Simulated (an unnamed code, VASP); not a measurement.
# Ca2PtS3 at 2 levels of theory: results, times and hardware

The system is a crystal of composition Ca2PtS3. A relaxation of cell and atoms at the r²SCAN+rVV10 level (6 atoms, 6×6×4 k mesh) finished in 39 min in VASP, with 1 MPI rank on an AMD EPYC (Zen 5).

Starting cell: 6 atoms, space group P-3m1, edges of 4.011, 4.011 and 8.551 Å, angles of 90°, 90° and 120°, 19.86 Å³ per atom. Relaxation of cell and atoms, run with VASP 6.6.1. Settings: plane waves to 550 eV with PAW (Ca_sv, Pt, S); a 6×6×4 k mesh; no spin polarisation. r²SCAN+rVV10 took 39 min with 1 MPI rank on an AMD EPYC (Zen 5). Result: relaxed volume 20.39 Å³/atom, no gap.

The time of r²SCAN+rVV10 includes a first relaxation with PBE, which took 5.7 min.

Starting cell: 6 atoms, space group P-3m1, edges of 4.229, 4.229 and 10.461 Å, angles of 90°, 90° and 120°, 27.01 Å³ per atom. Relaxation of cell and atoms, run with the unnamed code. Settings: plane waves to 420 eV with PAW; a 6×6×2 k mesh; no spin polarisation; PBEsol. Result: relaxed volume 19.86 Å³/atom, no gap.

Each step of the r²SCAN+rVV10 run was launched with `mpirun -np 1 vasp_std > vasp.out`.

Each time is the wall time of a single run on a shared host, where other jobs can slow it. The results hold for the settings shown, and need not be converged.
